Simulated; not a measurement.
How long does CCSD(T) take for C8H4Ti?

C8H4Ti has 13 atoms, and is taken here with a charge of +1 and with spin multiplicity 2. A run at the CCSD(T)/def2-TZVPP level (368 basis functions) took 5.1 min, on one NVIDIA H100 GPU and 2 threads of an AMD EPYC 7R13 (Zen 3). Every run below took under ten minutes.

Neighbour distances: Ti–C 2.01 Å, C–C 1.22 Å, C–H 1.07 Å. Single points, computed with an electronic-structure code. Settings: unrestricted. Each one ran with one NVIDIA H100 GPU and 2 threads of an AMD EPYC 7R13 (Zen 3).

Method     Basis                       Energy (hartree)  Correlation energy (hartree)  Wall time  Notes
PBE-D4     def2-TZVPP (368 functions)  −1155.62520       –                             26 s
r²SCAN-D4  def2-TZVPP (368 functions)  −1156.01397       –                             26 s
B3LYP-D4   def2-TZVPP (368 functions)  −1156.26194       –                             44 s
PBE0-D4    def2-TZVPP (368 functions)  −1155.61481       –                             50 s
ωB97M-V    def2-TZVPP (368 functions)  −1156.01089       –                             49 s
B2PLYP     def2-TZVPP (368 functions)  −1155.78364       –                             77 s       13 frozen orbitals
MP2        def2-QZVPP (669 functions)  −1154.86806       −1.64397                      3.5 min    13 frozen orbitals
CCSD(T)    def2-TZVPP (368 functions)  −1154.88090       −1.68321                      5.1 min    13 frozen orbitals

No ratio to PBE-D4/def2-TZVPP is drawn for the higher levels, because of different settings or searches for a lower state. ⟨S²⟩ of the unrestricted determinant reaches 0.93, against 0.75 for a pure spin state.

The CCSD(T)/def2-TZVPP run was launched with:
    dft run in.yaml --threads 2 --pin off --events-out ev --progress --plain --max-ram 22528MiB --backend cuda --devices 0, --max-vram 18GiB

Each time is the wall time of a single run on a host shared with other jobs, which makes it rough. Other jobs may have used the GPU too. The times of the program are those of a development build of December 2026. Unless noted, its times include a search for a lower state from other starts. Results belong to these settings; their convergence is not shown here.
